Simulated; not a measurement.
# What PBE and CCSD(T) cost for La5

La5 has 5 atoms, and is taken here with a charge of +1 and with spin multiplicity 1. A run at the CCSD(T)/def2-SVP level (160 basis functions) needed 3.1 min, on 4 threads of an AMD EPYC 7B13 (Zen 3), building on an earlier run. Every run below took under five minutes.

Neighbour distances: La–La 3.45 to 3.51 Å. Single points, run with an electronic-structure code. Settings: no search from other starts; core potential; started from an earlier run. Hardware for each run: 4 threads of an AMD EPYC 7B13 (Zen 3).

| Method | Basis | Energy (hartree) | Correlation energy (hartree) | HOMO–LUMO gap (eV) | Wall time | Notes |
| --- | --- | --- | --- | --- | --- | --- |
| PBE-D4 | def2-TZVP (200 functions) | −157.71930 | – | 0.45 | 5.5 s |  |
| r²SCAN-D4 | def2-TZVP (200 functions) | −157.65116 | – | 0.65 | 15 s | also forces |
| LC-ωPBE | def2-TZVP (200 functions) | −157.54120 | – | 4.67 | 19 s |  |
| PBE0-D4 | def2-TZVP (200 functions) | −157.57125 | – | 1.44 | 7.0 s |  |
| r²SCAN0-D4 | def2-TZVP (200 functions) | −157.48217 | – | 1.54 | 15 s |  |
| MP2 | def2-TZVP (200 functions) | −156.55120 | −1.21423 | – | 12 s | no frozen orbitals |
| RPA@PBE | def2-TZVP (200 functions) | −156.99532 | −1.76778 | – | 21 s | no frozen orbitals |
| CCSD(T) | def2-SVP (160 functions) | −156.36146 | −1.04780 | – | 3.1 min | no frozen orbitals |

No ratio to PBE-D4/def2-TZVP is drawn for the higher levels, because of different settings or a start from an earlier run. The T1 diagnostic reaches 0.075, so coupled cluster is less dependable here than usual.

The CCSD(T)/def2-SVP run was launched with `dft run in.yaml --threads 4 --pin off --events-out ev --progress --plain --max-ram 4787MiB`.

Each time is the wall time of a single run on a host shared with other jobs, which makes it rough. The program was a development build of December 2026, and later builds may differ in speed. The results hold for the settings shown, and need not be converged.
